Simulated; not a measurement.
# How long does CCSD(T) take for C2H8N2OW?

C2H8N2OW has 14 atoms, and is taken here as neutral and with spin multiplicity 1. A run at the CCSD(T)/def2-SVP level (142 basis functions) took 26 s, on 2 threads of an Intel Xeon 6975P-C (Granite Rapids). Every run below took under a minute.

Neighbour distances include: W–O 1.71 Å, W–N 1.92 to 1.96 Å, W–C 2.13 Å, C–N 1.25 Å. Single points, computed with an electronic-structure code. Settings: core potential. Hardware for each run: 2 threads of an Intel Xeon 6975P-C (Granite Rapids).

| Method | Basis | Energy (hartree) | Correlation energy (hartree) | Wall time | Notes |
| --- | --- | --- | --- | --- | --- |
| MP2 | def2-TZVPP (323 functions) | −332.19987 | −1.53414 | 9.6 s | 5 frozen orbitals |
| CCSD(T) | def2-SVP (142 functions) | −331.57626 | −1.26303 | 26 s | 5 frozen orbitals |

No cost ratio is given, since the runs differ in settings.

The CCSD(T)/def2-SVP run was launched with `dft run input.yaml --threads 2 --pin off --max-ram 6090MiB --events-out events.jsonl --progress --plain --runs-dir runs`.

Each time is the wall time of a single run on a host shared with other jobs, which makes it rough. The program was a development build of December 2026, and later builds may differ in speed. Unless noted, its times include a search for a lower state from other starts. Results belong to these settings; their convergence is not shown here.
